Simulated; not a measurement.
# What r²SCAN and CCSD(T) cost for CH3AlFGe

CH3AlFGe (SMILES [CH3][Ge][Al][F]) has 7 atoms, and is taken here as neutral and with spin multiplicity 2. A run at the CCSD(T)/def2-SVP level (93 basis functions) needed 28 s, on 2 threads of an Intel Xeon Platinum 8375C (Ice Lake).

Neighbour distances: Al–Ge 2.49 Å, Ge–C 2.05 Å, Al–F 1.69 Å, C–H 1.11 Å. Single points, computed with an electronic-structure code. Settings: unrestricted. Each run used 2 threads of an Intel Xeon Platinum 8375C (Ice Lake).
- MP2 (def2-TZVPP, 194 functions; 16 frozen orbitals): 30 s; energy −2457.14982 hartree, correlation energy −0.71071 hartree
- CCSD(T) (def2-SVP, 93 functions; 16 frozen orbitals): 28 s; energy −2456.54980 hartree, correlation energy −0.63455 hartree

No cost ratio is given, since the runs differ in settings. ⟨S²⟩ of the unrestricted determinant reaches 1.17, against 0.75 for a pure spin state.

Another geometry was used too. Neighbour distances: Al–Ge 2.39 Å, Ge–C 2.06 Å, Al–F 1.66 Å, C–H 1.09 Å. Single point, computed with an electronic-structure code. Settings: def2-SVP (93 functions); unrestricted; no search from other starts. r²SCAN-D4 took 3.9 s on 2 threads of an Intel Xeon Platinum 8375C (Ice Lake). Result: energy −2458.66702 hartree.

The CCSD(T)/def2-SVP run was launched with `dft run input.yaml --threads 2 --pin off --max-ram 4350MiB --events-out events.jsonl --progress --plain --runs-dir runs`.

Each time is the wall time of a single run on a shared host, where other jobs can slow it. The times of the program are those of a development build of December 2026. Unless noted, its times include a search for a lower state from other starts. Results belong to these settings; their convergence is not shown here.
